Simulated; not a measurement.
# AlSiH4SCl at 2 levels of theory: results, times and hardware

AlSiH4SCl has 8 atoms, and is taken here as neutral and with spin multiplicity 1. A geometry optimisation at the r²SCAN-D4/6-31G* level (84 basis functions) took 3.8 min, on 2 threads of an Arm Neoverse V1. Every run below took under five minutes.

Neighbour distances at the start include: Si–Cl 1.99 Å, Si–S 2.17 Å, Al–S 2.18 Å, Si–H 1.46 Å. Geometry optimisations, computed with an electronic-structure code. Each one ran with 2 threads of an Arm Neoverse V1.
- BLYP (def2-SVP, 92 functions): 63 s; energy −1392.35286 hartree, dipole 1.08 D
- r²SCAN-D4 (6-31G*, 84 functions; unrestricted): 3.8 min; energy −1392.64250 hartree, dipole 1.60 D

No cost ratio is given, since the runs differ in settings.

The r²SCAN-D4/6-31G* run was launched with `dft run input.yaml --threads 2 --pin off --max-ram 3072MiB --backend cpu --events-out ev --progress --plain --runs-dir out`.

Times are wall-clock times, each measured once on a shared host, where other jobs can slow it. The times of the program are those of a development build of December 2026. Unless noted, its times include a search for a lower state from other starts. Results belong to these settings; their convergence is not shown here.
